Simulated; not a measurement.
# MgH4O2Cl2: results and run times by method

MgH4O2Cl2 has 9 atoms, and is taken here with a charge of −1 and with spin multiplicity 2. A run at the PBE0-D4/def2-TZVPD level (243 basis functions) needed 11 s, on 4 threads of an Arm Neoverse V2, building on an earlier run. Every run below took under a minute.

Neighbour distances: Mg–Cl 2.26 Å, Mg–O 2.06 Å, O–H 0.97 Å. Single points, computed with an electronic-structure code. Settings: def2-TZVPD (243 functions); unrestricted; no search from other starts; started from an earlier run. Each run used 4 threads of an Arm Neoverse V2.

| Method | Energy (hartree) | Wall time |
| --- | --- | --- |
| PBE-D4 | −1273.00165 | 5.5 s |
| r²SCAN-D4 | −1273.50201 | 13 s |
| PBE0-D4 | −1273.09168 | 11 s |

No ratio to PBE-D4 is drawn for r²SCAN-D4 or PBE0-D4, because of a start from an earlier run. The highest filled level lies above zero in at least one run, where the extra charge is then held only by the finite basis.

The PBE0-D4 run was launched with `dft run in.yaml --threads 4 --pin off --events-out ev --progress --plain --max-ram 3916MiB`.

Each time is the wall time of a single run on a shared host, where other jobs can slow it. The program was a development build of December 2026, and later builds may differ in speed. The results hold for the settings shown, and need not be converged.
